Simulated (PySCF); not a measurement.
# What B3LYP and PBE0 cost for C4H10BNO

C4H10BNO (SMILES CB(C)N(C)C=O) has 17 atoms, and is taken here as neutral and with spin multiplicity 1. A TDDFT calculation at the PBE0/def2-SVPD level (223 basis functions) needed 61 s in PySCF, on 1 thread of an Arm Neoverse N1.

Neighbour distances include: C–O 1.21 Å, C–N 1.37 to 1.46 Å, B–N 1.43 Å, B–C 1.58 to 1.59 Å. TDDFT calculation with polarisability, computed with PySCF 2.14.0 (with in-house routines). Settings: def2-SVPD (223 functions); density fitting. PBE0 (6 singlets and 2 triplets) took 61 s on 1 thread of an Arm Neoverse N1. Result: lowest singlet excitation 5.04 eV, HOMO–LUMO gap 6.98 eV.

Another geometry was used too. Neighbour distances include: C–O 1.20 Å, C–N 1.39 to 1.46 Å, B–N 1.44 Å, B–C 1.58 Å. TDDFT calculation with polarisability, computed with PySCF 2.14.0 (with in-house routines). Settings: def2-SVPD (223 functions); density fitting; continuum solvent, water. B3LYP (6 singlets) took 31 s on 1 thread of an Intel Xeon Platinum 8488C (Sapphire Rapids). Result: lowest singlet excitation 5.22 eV, HOMO–LUMO gap 6.79 eV.

Each time is the wall time of a single run on a shared host, where other jobs can slow it. Results belong to these settings; their convergence is not shown here.
